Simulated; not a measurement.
# C3H5FSn at 8 levels of theory: results, times and hardware

C3H5FSn (SMILES C=C=[C](F)[SnH3]) has 10 atoms, and is taken here as neutral and with spin multiplicity 1. A run at the CCSD(T)/def2-TZVPP level (244 basis functions) took 67 s, on 4 threads of an AMD EPYC 9R45 (Zen 5).

Neighbour distances include: Sn–C 2.14 Å, C–F 1.36 Å, C–C 1.30 Å, Sn–H 1.70 Å. Single points, run with an electronic-structure code. Settings: core potential. Each one ran with 4 threads of an AMD EPYC 9R45 (Zen 5).

| Method | Basis | Energy (hartree) | Correlation energy (hartree) | HOMO–LUMO gap (eV) | Dipole (D) | Wall time | Notes |
| --- | --- | --- | --- | --- | --- | --- | --- |
| PBE-D4 | def2-TZVPP (244 functions) | −431.20435 | – | 4.37 | 1.56 | 1.1 s | also forces |
| r²SCAN-D4 | def2-TZVPP (244 functions) | −431.42018 | – | 4.81 | 1.64 | 1.6 s | also forces |
| B3LYP-D4 | def2-TZVPP (244 functions) | −431.54439 | – | 6.12 | 1.72 | 2.4 s | also forces |
| PBE0-D4 | def2-TZVPP (244 functions) | −431.22035 | – | 6.55 | – | 1.9 s |  |
| ωB97X-V | def2-TZVPP (244 functions) | −431.36216 | – | 10.97 | – | 2.8 s |  |
| B2PLYP | def2-TZVPP (244 functions) | −431.07946 | – | – | – | 2.1 s | 8 frozen orbitals |
| MP2 | def2-QZVPP (460 functions) | −430.60624 | −1.31293 | – | – | 9.0 s | 8 frozen orbitals |
| CCSD(T) | def2-TZVPP (244 functions) | −430.39862 | −1.11627 | – | – | 67 s | 8 frozen orbitals |

On like hardware and at like settings, r²SCAN-D4/def2-TZVPP took about 1.5 times as long as PBE-D4/def2-TZVPP, and B3LYP-D4/def2-TZVPP about 2.2 times. No ratio to PBE-D4/def2-TZVPP is drawn for the other higher levels, since the runs differ in settings.

The CCSD(T)/def2-TZVPP run was launched with `dft run in.yaml --threads 4 --pin off --events-out ev --progress --plain --max-ram 10444MiB`.

Each time is the wall time of a single run on a host shared with other jobs, which makes it rough. The program was a development build of December 2026, and later builds may differ in speed. Unless noted, its times include a search for a lower state from other starts. Results belong to these settings; their convergence is not shown here.
